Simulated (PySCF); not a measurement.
# SiP4H8 at 5 levels of theory: results, times and hardware

SiP4H8 (SMILES P[Si](P)(P)P) has 13 atoms, and is taken here as neutral and with spin multiplicity 1. An NMR calculation at the B3LYP/pcSseg-1 level (160 basis functions) took 16 s in PySCF, on 1 thread of an Arm Neoverse V1.

Neighbour distances: Si–P 2.27 Å, P–H 1.43 Å. NMR calculations, computed with PySCF 2.14.0 (with in-house routines). Settings: pcSseg-1 (160 functions); density fitting. Each one ran with 1 thread of an Arm Neoverse V1.
- BP86: 22 s; mean H shielding 29.09 ppm, HOMO–LUMO gap 4.67 eV
- PBE: 23 s; mean H shielding 29.03 ppm, HOMO–LUMO gap 4.65 eV
- B3LYP: 16 s; mean H shielding 29.40 ppm, HOMO–LUMO gap 6.10 eV
- PBE0: 16 s; mean H shielding 29.18 ppm, HOMO–LUMO gap 6.51 eV
- mPW1PW91: 16 s; mean H shielding 29.25 ppm, HOMO–LUMO gap 6.53 eV

On like hardware and at like settings, PBE0 took about 0.69 times as long as PBE. A ratio under one can come from fewer iterations or a quieter host.

Each time is the wall time of a single run on a shared host, where other jobs can slow it. Results belong to these settings; their convergence is not shown here.
